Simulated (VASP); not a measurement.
# What PBEsol and PBE0 cost for Si4HO7

The system is a supercell of composition Si4HO7. A run at the PBE0 level (12 atoms, 2×2×2 shifted k mesh) needed 2.6 min in VASP, with 4 MPI ranks on an Intel Xeon 6975P-C (Granite Rapids). Every run below took under five minutes.

Cell: 12 atoms, edges of 4.194, 4.194 and 5.357 Å, angles of 90°, 7.85 Å³ per atom. Single points with forces, stress and populations, computed with VASP 6.6.1. Settings: plane waves to 520 eV with PAW (H, O, Si); a 2×2×2 shifted k mesh; spin-polarised.
- PBEsol (also fields on a grid): 76 s with 1 MPI rank on an AMD EPYC 7R13 (Zen 3); no gap, pressure 9.4 GPa, largest force 1.719 eV/Å
- PBE0 (PRECFOCK = Fast): 2.6 min with 4 MPI ranks on an Intel Xeon 6975P-C (Granite Rapids); no gap, pressure 3.9 GPa, largest force 1.811 eV/Å

No ratio is drawn from the two times, since the runs differ in hardware and settings. The forces show that the atoms are well away from equilibrium. The time of PBE0 includes a first step with PBE, which took 9.6 s.

Each step of the PBE0 run was launched with `mpirun -np 4 vasp_std > vasp.out`.

Times are wall-clock times, each measured once on a shared host, where other jobs can slow it. The 2×2×2 mesh is coarse, and a denser one would cost more. Results belong to these settings; their convergence is not shown here.
